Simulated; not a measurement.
# Timings for SrSn3Te4: PBE and r²SCAN

The system is a crystal of composition SrSn3Te4. A run at the r²SCAN level (8 atoms, 4×4×4 k mesh) finished in 5.2 s, on 2 threads of an AMD EPYC 9R45 (Zen 5). Every run below took under ten seconds.

Cell: 8 atoms, space group Pm-3m, edges of 6.469 Å, angles of 90°, 33.84 Å³ per atom. Single points with forces, stress and bands on a path, run with an electronic-structure code. Settings: a 4×4×4 k mesh; no spin polarisation. Each run used 2 threads of an AMD EPYC 9R45 (Zen 5).

| Method | Basis | Gap (eV) | Pressure (GPa) | Wall time |
| --- | --- | --- | --- | --- |
| PBE | PAW, 420 eV | 0.22 | 0.6 | 2.5 s |
| r²SCAN | PAW, 500 eV | 0.36 | 0.0 | 5.2 s |

No cost ratio is given, since the runs differ in settings.

The r²SCAN run was launched with `dft run input.yaml --threads 2 --pin off --max-ram 3686MiB --backend cpu --events-out ev --progress --plain --runs-dir out`.

Each time is the wall time of a single run on a shared host, where other jobs can slow it. The times of the program are those of a development build of December 2026. Gaps are read on the k mesh, which can miss the band edges. Results belong to these settings; their convergence is not shown here.
